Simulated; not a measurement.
# GeSiH7Te: results and run times by method

GeSiH7Te (SMILES [SiH3][TeH+][GeH3]) has 10 atoms, and is taken here with a charge of +1 and with spin multiplicity 3, which need not be its ground state. A run at the PBE0/def2-TZVPD level (219 basis functions) finished in 54 s, on 2 threads of an Arm Neoverse N1. Every run below took under a minute.

Neighbour distances include: Ge–Te 2.67 Å, Si–Te 2.61 Å, Te–H 1.67 Å, Ge–H 1.52 Å. Single point, run with an electronic-structure code. Settings: def2-TZVPD (219 functions); unrestricted; core potential. PBE0 took 54 s on 2 threads of an Arm Neoverse N1. Result: energy −2637.91685 hartree.

Another geometry was used too. Neighbour distances include: Ge–Te 2.59 Å, Si–Te 2.64 Å, Te–H 1.63 Å, Ge–H 1.49 to 1.50 Å. Single point, computed with an electronic-structure code. Settings: def2-SVP (111 functions); unrestricted; no search from other starts; core potential. r²SCAN-D4 took 9.3 s on 2 threads of an Arm Neoverse N1. Result: energy −2637.98122 hartree.

The PBE0/def2-TZVPD run was launched with `dft run input.yaml --threads 2 --pin off --max-ram 4350MiB --events-out events.jsonl --progress --plain --runs-dir runs`.

Times are wall-clock times, each measured once on a host shared with other jobs, which makes it rough. The times of the program are those of a development build of December 2026. Unless noted, its times include a search for a lower state from other starts. The results hold for the settings shown, and need not be converged.
